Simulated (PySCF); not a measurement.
C4H8S: results and run times by method

C4H8S has 13 atoms, and is taken here with a charge of +1 and with spin multiplicity 2. A run at the CCSD(T)/6-31G* level (90 basis functions) finished in 4.9 min in PySCF, on 1 thread of an Arm Neoverse V1.

Neighbour distances: C–S 1.83 Å, C–C 1.52 Å, C–H 1.09 Å. Single points, computed with PySCF 2.14.0. Settings: unrestricted. Each one ran with 1 thread of an Arm Neoverse V1.

Method   Basis                  Energy (hartree)  Correlation energy (hartree)  Wall time  Notes
PBE      6-31G* (90 functions)  −554.71773        –                             58 s
SVWN5    6-31G* (90 functions)  −552.24944        –                             37 s
TPSS     6-31G* (90 functions)  −555.16690        –                             2.2 min
r²SCAN   6-31G* (90 functions)  −554.98236        –                             2.3 min
HF       3-21G (65 functions)   −550.55217        –                             1.4 s
B3LYP    6-31G* (90 functions)  −555.12621        –                             57 s
PBE0     6-31G* (90 functions)  −554.78234        –                             59 s
ωB97X    6-31G* (90 functions)  −555.06547        –                             89 s
B2PLYP   6-31G* (90 functions)  −554.76449        –                             60 s       9 frozen orbitals
CCSD(T)  6-31G* (90 functions)  −554.06645        −0.69542                      4.9 min    9 frozen orbitals

With matching settings and hardware, PBE0/6-31G* took about as long as PBE/6-31G*, B2PLYP/6-31G* about as long and CCSD(T)/6-31G* about 5.0 times as long.

The CCSD(T)/6-31G* run was launched with:
    OMP_NUM_THREADS=1 python calc.py

Times are wall-clock times, each measured once on a host shared with other jobs, which makes it rough. The results hold for the settings shown, and need not be converged.
